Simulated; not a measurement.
Ba3GeO5 at 4 levels of theory: results, times and hardware

The system is a crystal of composition Ba3GeO5. A run at the HSE06 level (18 atoms, 4×4×4 k mesh) finished in 2.7 min, on one NVIDIA H100 GPU and 4 threads of an AMD EPYC 7R13 (Zen 3). Every run below took under five minutes.

Cell: 18 atoms, space group I4/mcm, edges of 7.785 Å, angles of 123.9°, 123.9° and 83.3°, 17.31 Å³ per atom. Single points with forces, stress and bands on a path, run with an electronic-structure code. Settings: no spin polarisation. Each run used one NVIDIA H100 GPU and 4 threads of an AMD EPYC 7R13 (Zen 3).

Method  Basis        k mesh  Gap (eV)  Pressure (GPa)  Largest force (eV/Å)  Wall time  Notes
PBE     PAW, 420 eV  6×6×6   3.07      2.8             0.560                 16 s       also fields on a grid
r²SCAN  PAW, 500 eV  6×6×6   3.65      0.0             0.007                 20 s
HSE06   PAW, 420 eV  4×4×4   4.55      −0.3            0.123                 2.7 min
PBE0    PAW, 420 eV  4×4×4   5.27      −0.4            0.123                 2.7 min

No ratio to PBE is drawn for r²SCAN, HSE06 or PBE0, since the runs differ in settings.

Starting cell: 18 atoms, space group I4/mcm, edges of 7.853 Å, angles of 123.9°, 123.9° and 83.4°, 17.77 Å³ per atom. Relaxation of cell and atoms, computed with an electronic-structure code. Settings: plane waves to 500 eV with PAW; a 4×4×4 k mesh; no spin polarisation. r²SCAN took 29 s on one NVIDIA H100 GPU and 4 threads of an AMD EPYC 7R13 (Zen 3). Result: relaxed volume 17.31 Å³/atom, gap 3.65 eV.

Each time is the wall time of a single run on a shared host, where other jobs can slow it. Other jobs may have used the GPU too. The times of the program are those of a development build of December 2026. Gaps are read on the k mesh, which can miss the band edges. Results belong to these settings; their convergence is not shown here.
